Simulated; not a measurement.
# The cost of calculations on C4H5N3O2

C4H5N3O2 (SMILES Cn1ncnc1OC=O) has 14 atoms, and is taken here as neutral and with spin multiplicity 1. A run at the CCSD(T)/def2-SVP level (151 basis functions) took 59 s, on 4 threads of an Arm Neoverse V1. Every run below took under a minute.

Neighbour distances: C–O 1.19 to 1.37 Å, N–N 1.35 Å, C–N 1.31 to 1.45 Å, C–H 1.09 to 1.11 Å. Single points, run with an electronic-structure code. Each run used 4 threads of an Arm Neoverse V1.

| Method | Basis | Energy (hartree) | Correlation energy (hartree) | Wall time | Notes |
| --- | --- | --- | --- | --- | --- |
| MP2 | def2-TZVPP (349 functions) | −469.30754 | −1.69275 | 12 s | 9 frozen orbitals |
| CCSD(T) | def2-SVP (151 functions) | −468.52843 | −1.45676 | 59 s | 9 frozen orbitals |

No ratio is drawn from the two times, since the runs differ in settings.

Another geometry was used too. Neighbour distances: C–O 1.19 to 1.36 Å, N–N 1.34 Å, C–N 1.31 to 1.44 Å, C–H 1.07 to 1.10 Å. Single point, computed with an electronic-structure code. Settings: def2-SVP (151 functions); no search from other starts. r²SCAN-D4 took 2.2 s on 4 threads of an Arm Neoverse V1. Result: energy −469.52256 hartree.

The CCSD(T)/def2-SVP run was launched with `dft run input.yaml --threads 4 --pin off --max-ram 7830MiB --events-out events.jsonl --progress --plain --runs-dir runs`.

Times are wall-clock times, each measured once on a shared host, where other jobs can slow it. The times of the program are those of a development build of December 2026. Unless noted, its times include a search for a lower state from other starts. The results hold for the settings shown, and need not be converged.
